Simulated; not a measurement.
# Timings for BSi2H7O2: LDA, CCSD(T) and more

BSi2H7O2 (SMILES BO[SiH2][SiH2]O) has 12 atoms, and is taken here as neutral and with spin multiplicity 1. A run at the CCSD(T)/def2-TZVPP level (275 basis functions) finished in 3.8 min, on 4 threads of an Arm Neoverse V1. Every run below took under five minutes.

Neighbour distances include: Si–Si 2.34 Å, Si–O 1.65 to 1.66 Å, B–O 1.35 Å, Si–H 1.49 Å. Single points, run with an electronic-structure code. Each run used 4 threads of an Arm Neoverse V1.

| Method | Basis | Energy (hartree) | Correlation energy (hartree) | HOMO–LUMO gap (eV) | Dipole (D) | Wall time | Notes |
| --- | --- | --- | --- | --- | --- | --- | --- |
| LDA | def2-TZVPP (275 functions) | −754.95757 | – | 5.10 | – | 1.6 s |  |
| BLYP-D4 | def2-TZVPP (275 functions) | −758.66045 | – | 5.37 | – | 2.7 s |  |
| B97M-V | def2-TZVPP (275 functions) | −758.50966 | – | 5.86 | – | 12 s |  |
| r²SCAN-D4 | def2-TZVPP (275 functions) | −758.54751 | – | 5.98 | 1.96 | 6.0 s | also forces |
| HSE06-D4 | def2-TZVPP (275 functions) | −758.22911 | – | 6.67 | – | 4.1 s |  |
| PBE0-D4 | def2-TZVPP (275 functions) | −758.25193 | – | 7.44 | – | 3.6 s |  |
| r²SCAN0-D4 | def2-TZVPP (275 functions) | −758.51903 | – | 7.81 | – | 6.5 s |  |
| PBE-QIDH | def2-TZVPP (275 functions) | −758.05454 | – | – | – | 6.5 s | 13 frozen orbitals |
| MP2 | def2-QZVPP (521 functions) | −757.48463 | −0.88364 | – | – | 28 s | 13 frozen orbitals |
| RPA@PBE | def2-TZVPP (275 functions) | −757.90141 | −1.39702 | – | – | 7.0 s | 13 frozen orbitals |
| CCSD(T) | def2-TZVPP (275 functions) | −757.47426 | −0.90073 | – | – | 3.8 min | 13 frozen orbitals |

On like hardware and at like settings, PBE-QIDH/def2-TZVPP took about 4.2 times as long as LDA/def2-TZVPP, RPA@PBE/def2-TZVPP about 4.5 times and CCSD(T)/def2-TZVPP about 150 times. No ratio to LDA/def2-TZVPP is drawn for r²SCAN-D4/def2-TZVPP or MP2/def2-QZVPP, since the runs differ in settings.

The CCSD(T)/def2-TZVPP run was launched with `dft run in.yaml --threads 4 --pin off --events-out ev --progress --plain --max-ram 10444MiB`.

Times are wall-clock times, each measured once on a shared host, where other jobs can slow it. The times of the program are those of a development build of December 2026. Unless noted, its times include a search for a lower state from other starts. The results hold for the settings shown, and need not be converged.
